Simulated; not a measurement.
# Timings for BSi3H8F: r²SCAN, CCSD(T) and more

BSi3H8F (SMILES B[SiH2][SiH2][SiH2]F) has 13 atoms, and is taken here as neutral and with spin multiplicity 1. A run at the CCSD(T)/def2-SVP level (122 basis functions) took 5.7 s, on 2 threads of an Intel Xeon 6975P-C (Granite Rapids). Every run below took under ten seconds.

Neighbour distances include: Si–Si 2.34 to 2.36 Å, Si–F 1.72 Å, B–Si 2.03 Å, Si–H 1.49 to 1.50 Å. Single points, computed with an electronic-structure code. Each one ran with 2 threads of an Intel Xeon 6975P-C (Granite Rapids).

| Method | Basis | Energy (hartree) | Correlation energy (hartree) | Wall time | Notes |
| --- | --- | --- | --- | --- | --- |
| MP2 | def2-TZVPP (300 functions) | −996.40774 | −0.73570 | 6.9 s | 17 frozen orbitals |
| CCSD(T) | def2-SVP (122 functions) | −995.87910 | −0.66877 | 5.7 s | 17 frozen orbitals |

No cost ratio is given, since the runs differ in settings.

Another geometry was used too. Neighbour distances include: Si–Si 2.30 to 2.35 Å, Si–F 1.62 Å, B–Si 1.94 Å, Si–H 1.46 to 1.48 Å. Single point, computed with an electronic-structure code. Settings: def2-SVP (122 functions); no search from other starts. r²SCAN-D4 took 1.3 s on 2 threads of an Intel Xeon 6975P-C (Granite Rapids). Result: energy −997.46207 hartree, HOMO–LUMO gap 4.18 eV.

The CCSD(T)/def2-SVP run was launched with `dft run input.yaml --threads 2 --pin off --max-ram 5220MiB --events-out events.jsonl --progress --plain --runs-dir runs`.

Each time is the wall time of a single run on a host shared with other jobs, which makes it rough. The program was a development build of December 2026, and later builds may differ in speed. Unless noted, its times include a search for a lower state from other starts. Results belong to these settings; their convergence is not shown here.
